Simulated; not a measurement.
# Timings for CH6BIn: r²SCAN, CCSD(T) and more

CH6BIn (SMILES [BH3-][In+][CH3]) has 9 atoms, and is taken here as neutral and with spin multiplicity 1. A run at the CCSD(T)/def2-TZVP level (148 basis functions) took 36 s, on 2 threads of an Intel Xeon at 2.5 GHz (Skylake/Cascade Lake).

Neighbour distances: In–C 2.18 Å, In–B 2.22 Å, C–H 1.10 Å, B–H 1.22 Å. Single points, run with an electronic-structure code. Settings: core potential. Each one ran with 2 threads of an Intel Xeon at 2.5 GHz (Skylake/Cascade Lake).
- PBE0 (def2-TZVPD, 184 functions; also forces): 8.4 s; energy −256.60853 hartree, HOMO–LUMO gap 5.07 eV, dipole 4.23 D
- CCSD(T) (def2-TZVP, 148 functions; 6 frozen orbitals): 36 s; energy −255.87071 hartree, correlation energy −0.63437 hartree

No ratio is drawn from the two times, since the runs differ in settings.

Another geometry was used too. Neighbour distances: In–C 2.36 Å, In–B 2.47 Å, C–H 1.09 Å, B–H 1.18 Å. Single point, run with an electronic-structure code. Settings: def2-SVP (84 functions); no search from other starts; core potential. r²SCAN-D4 took 2.6 s on 2 threads of an Intel Xeon at 2.5 GHz (Skylake/Cascade Lake). Result: energy −256.62709 hartree.

The CCSD(T)/def2-TZVP run was launched with `dft run input.yaml --threads 2 --pin off --max-ram 4350MiB --events-out events.jsonl --progress --plain --runs-dir runs`.

Times are wall-clock times, each measured once on a host shared with other jobs, which makes it rough. The program was a development build of December 2026, and later builds may differ in speed. Unless noted, its times include a search for a lower state from other starts. Results belong to these settings; their convergence is not shown here.
